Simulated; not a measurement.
How long does r²SCAN take for CH5BCaGe?

CH5BCaGe has 9 atoms, and is taken here as neutral and with spin multiplicity 1. A run at the r²SCAN-D4/def2-SVP level (109 basis functions) finished in 2.9 s, on 2 threads of an Intel Xeon at 2.7 GHz. Every run below took under ten seconds.

Neighbour distances include: Ca–Ge 2.89 Å, Ge–C 2.19 Å, Ca–C 2.98 Å, Ca–B 2.23 Å. Single points, computed with an electronic-structure code. Each run used 2 threads of an Intel Xeon at 2.7 GHz.

Method     Basis                     Energy (hartree)  Wall time  Notes
r²SCAN-D4  def2-SVP (109 functions)  −2819.97864       2.9 s      no search from other starts
HF         STO-3G (46 functions)     −2786.20229       0.41 s

No ratio is drawn from the two times, since the runs differ in settings.

The r²SCAN-D4/def2-SVP run was launched with:
    dft run input.yaml --threads 2 --pin off --max-ram 4350MiB --events-out events.jsonl --progress --plain --runs-dir runs

Each time is the wall time of a single run on a host shared with other jobs, which makes it rough. The times of the program are those of a development build of December 2026. Unless noted, its times include a search for a lower state from other starts. The results hold for the settings shown, and need not be converged.
